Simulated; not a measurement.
# Mg31YO32: results and run times by method

The system is a supercell of composition Mg31YO32 with a charge of −1 per cell. A run at the HSE06 level (64 atoms, 1×1×1 shifted k mesh) needed 9.3 s, on one NVIDIA GB200 GPU and 8 threads of an Arm Neoverse V2.

Cell: 64 atoms, edges of 8.429 Å, angles of 90°, 9.36 Å³ per atom. Single point with forces, populations and analysis of states, run with an electronic-structure code. Settings: plane waves to 420 eV with PAW; a 1×1×1 shifted k mesh; no spin polarisation; symmetry off. HSE06 took 9.3 s on one NVIDIA GB200 GPU and 8 threads of an Arm Neoverse V2. Result: gap 0.93 eV, largest force 0.061 eV/Å.

At one k point in this cell, the results of HSE06 may be off.

Starting cell: 64 atoms, edges of 8.429 Å, angles of 90°, 9.36 Å³ per atom. Its atoms' positions may differ from those above. Relaxation of the atoms, run with an electronic-structure code. Further output: populations. Settings: plane waves to 420 eV with PAW; a 1×1×1 shifted k mesh; no spin polarisation; symmetry off. PBEsol took 4.4 s on one NVIDIA GB200 GPU and 8 threads of an Arm Neoverse V2. Result: gap 0.61 eV.

The HSE06 run was launched with `dft run in.yaml --threads 8 --pin off --max-ram 118750MiB --runs-dir r --events-out ev --progress --plain --backend cuda --devices 0, --max-vram 170GiB`.

Each time is the wall time of a single run on a host shared with other jobs, which makes it rough. Other jobs may have used the GPU too. The times of the program are those of a development build of December 2026. Gaps lie between the cell's highest filled and lowest empty level on the k mesh. The 1×1×1 mesh is coarse, and a denser one would cost more. Results belong to these settings; their convergence is not shown here.
